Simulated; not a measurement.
# What PBE and CCSD(T) cost for CH5BN

CH5BN has 8 atoms, and is taken here with a charge of −1 and with spin multiplicity 1. A run at the CCSD(T)/def2-TZVPPD level (196 basis functions) needed 47 s, on 2 threads of an Arm Neoverse V2. Every run below took under a minute.

Neighbour distances include: C–N 1.43 Å, B–N 1.39 Å, N–H 1.01 Å, C–H 1.10 Å. Single points, run with an electronic-structure code. Settings: def2-TZVPPD (196 functions). Hardware for each run: 2 threads of an Arm Neoverse V2.
- PBE-D4: 2.3 s; energy −120.57002 hartree
- r²SCAN-D4: 4.0 s; energy −120.65414 hartree
- B3LYP-D4: 2.6 s; energy −120.75339 hartree
- PBE0-D4: 2.4 s; energy −120.57820 hartree, HOMO–LUMO gap 2.38 eV
- ωB97M-V: 9.0 s; energy −120.66255 hartree
- CCSD(T) (3 frozen orbitals): 47 s; energy −120.46125 hartree, correlation energy −0.57656 hartree

On like hardware and at like settings, r²SCAN-D4 took about 1.8 times as long as PBE-D4, ωB97M-V about 4.0 times and CCSD(T) about 21 times. The highest filled level lies above zero in at least one run, where the extra charge is then held only by the finite basis.

The CCSD(T) run was launched with `dft run in.yaml --threads 2 --pin off --events-out ev --progress --plain --max-ram 4352MiB`.

Times are wall-clock times, each measured once on a shared host, where other jobs can slow it. The program was a development build of December 2026, and later builds may differ in speed. Unless noted, its times include a search for a lower state from other starts. The results hold for the settings shown, and need not be converged.
